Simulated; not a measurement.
MgB2NH2Cl: results and run times by method

MgB2NH2Cl has 7 atoms, and is taken here as neutral and with spin multiplicity 1. A run at the r²SCAN-D4/def2-SVP level (88 basis functions) took 8.4 s, on 1 thread of an AMD EPYC (Zen 3). Every run below took under ten seconds.

Neighbour distances include: Mg–Cl 2.69 Å, B–Cl 1.69 Å, Mg–N 2.28 Å, Mg–B 2.26 to 2.70 Å. Single points, computed with an electronic-structure code. Hardware for each run: 1 thread of an AMD EPYC (Zen 3).

Method     Basis                    Energy (hartree)  Wall time  Notes
r²SCAN-D4  def2-SVP (88 functions)  −765.53549        8.4 s      no search from other starts
HF         STO-3G (35 functions)    −755.30284        1.6 s

No ratio is drawn from the two times, since the runs differ in settings. A busy host probably lengthened the run of r²SCAN-D4/def2-SVP.

The r²SCAN-D4/def2-SVP run was launched with:
    dft run input.yaml --threads 1 --pin off --max-ram 2610MiB --events-out events.jsonl --progress --plain --runs-dir runs

Times are wall-clock times, each measured once on a host shared with other jobs, which makes it rough. The times of the program are those of a development build of December 2026. Unless noted, its times include a search for a lower state from other starts. The results hold for the settings shown, and need not be converged.
